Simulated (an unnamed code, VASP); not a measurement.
# What PBE0 cost for LaInSe2O

The system is a periodic cell of composition LaInSe2O. A run at the PBE0 level (10 atoms, 3×3×1 k mesh) finished in 21 min in VASP, with 1 MPI rank on an Intel Xeon.

Cell: 10 atoms, edges of 4.231, 4.215 and 13.147 Å, angles of 90°, 23.44 Å³ per atom. Single point with forces, stress and fields on a grid, run with VASP 6.6.1. Settings: plane waves to 520 eV with PAW (In_d, La, O, Se); a 3×3×1 k mesh; no spin polarisation. PBE0 (PRECFOCK = Fast) took 21 min with 1 MPI rank on an Intel Xeon. Result: gap 2.81 eV, pressure −2.6 GPa, largest force 1.785 eV/Å.

The forces show that the atoms are well away from equilibrium. The time of PBE0 includes a first step with PBE, which took 68 s.

Another cell: 10 atoms, edges of 4.146, 4.158 and 12.932 Å, angles of 90°, 22.29 Å³ per atom. Single point with forces, stress, bands on a path, DOS, populations and fields on a grid, computed with the unnamed code. Settings: plane waves to 500 eV with PAW; a 6×6×2 k mesh; no spin polarisation; started from an earlier run. r²SCAN result: gap 1.44 eV, pressure 2.4 GPa, largest force 1.439 eV/Å.

The forces show that the atoms are well away from equilibrium.

Each step of the PBE0 run was launched with `mpirun -np 1 vasp_std > vasp.out`.

Each time is the wall time of a single run on a shared host, where other jobs can slow it. Gaps are read on the k mesh, which can miss the band edges. Results belong to these settings; their convergence is not shown here.
